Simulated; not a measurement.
# C60H38: results and run times by method

The system is a wire of composition C60H38. A run at the HSE06 level (98 atoms, 1×1×2 k mesh) finished in 22 min, on 7 threads of an Arm Neoverse V2.

Starting cell: 98 atoms, edges of 19.400, 19.400 and 6.155 Å, angles of 90°. Relaxation of the atoms, computed with an electronic-structure code. Further output: populations. Settings: plane waves to 420 eV with PAW; a 1×1×3 k mesh; no spin polarisation. PBEsol took 3.6 min on 7 threads of an Arm Neoverse V2. Result: gap 3.25 eV.

Cell: 98 atoms, edges of 19.400, 19.400 and 6.155 Å, angles of 90°. Its atoms' positions may differ from those above. Single point with forces, populations and analysis of states, computed with an electronic-structure code. Settings: plane waves to 420 eV with PAW; a 1×1×2 k mesh; no spin polarisation. HSE06 took 22 min on 7 threads of an Arm Neoverse V2. Result: gap 4.02 eV, largest force 0.425 eV/Å.

The HSE06 run was launched with `dft run in.yaml --threads 7 --pin off --max-ram 26600MiB --runs-dir r --events-out ev --progress --plain`.

Times are wall-clock times, each measured once on a host shared with other jobs, which makes it rough. The times of the program are those of a development build of December 2026. Gaps lie between the cell's highest filled and lowest empty level on the k mesh. Results belong to these settings; their convergence is not shown here.
